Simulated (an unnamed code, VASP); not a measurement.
# What HSE06 cost for Zn13S11

The system is a supercell of composition Zn13S11 with a charge of −1 per cell. A run at the HSE06 level (24 atoms, 1×1×1 shifted k mesh) took 23 s in the unnamed code, on one NVIDIA H100 GPU and 4 threads of an AMD EPYC 7R13 (Zen 3).

Cell: 24 atoms, edges of 7.575, 7.575 and 11.362 Å, angles of 60°, 19.21 Å³ per atom. Single points with forces, populations and analysis of states, run with the unnamed code. Settings: a 1×1×1 shifted k mesh; spin-polarised; symmetry off; total moment held.
- r²SCAN (plane waves to 500 eV with PAW): 44 s on 4 threads of an AMD EPYC 7R13 (Zen 3); gap 0.80 eV, largest force 0.126 eV/Å, net moment 1.00 μB
- HSE06 (plane waves to 420 eV with PAW): 23 s on one NVIDIA H100 GPU and 4 threads of an AMD EPYC 7R13 (Zen 3); largest force 0.186 eV/Å

No cost ratio is given, since the runs differ in hardware and settings. At one k point in this cell, the results of HSE06 may be off.

The cell is the same as above. Single point with forces, stress and populations, computed with VASP 6.6.1. Settings: plane waves to 400 eV with PAW (S, Zn); a 1×1×1 shifted k mesh; spin-polarised; symmetry off; total moment held. PBEsol result: largest force 0.031 eV/Å, net moment 1.00 μB.

A busy host probably lengthened the run of PBEsol.

The HSE06 run was launched with `dft run in.yaml --threads 4 --pin off --max-ram 61750MiB --runs-dir r --events-out ev --progress --plain --backend cuda --devices 0, --max-vram 37GiB`.

Times are wall-clock times, each measured once on a host shared with other jobs, which makes it rough. Other jobs may have used the GPU too. The unnamed code was a development build of December 2026, and later builds may differ in speed. With spin, its times can include a search for a lower state. Gaps lie between the cell's highest filled and lowest empty level on the k mesh. The 1×1×1 mesh is coarse, and a denser one would cost more. The results hold for the settings shown, and need not be converged.
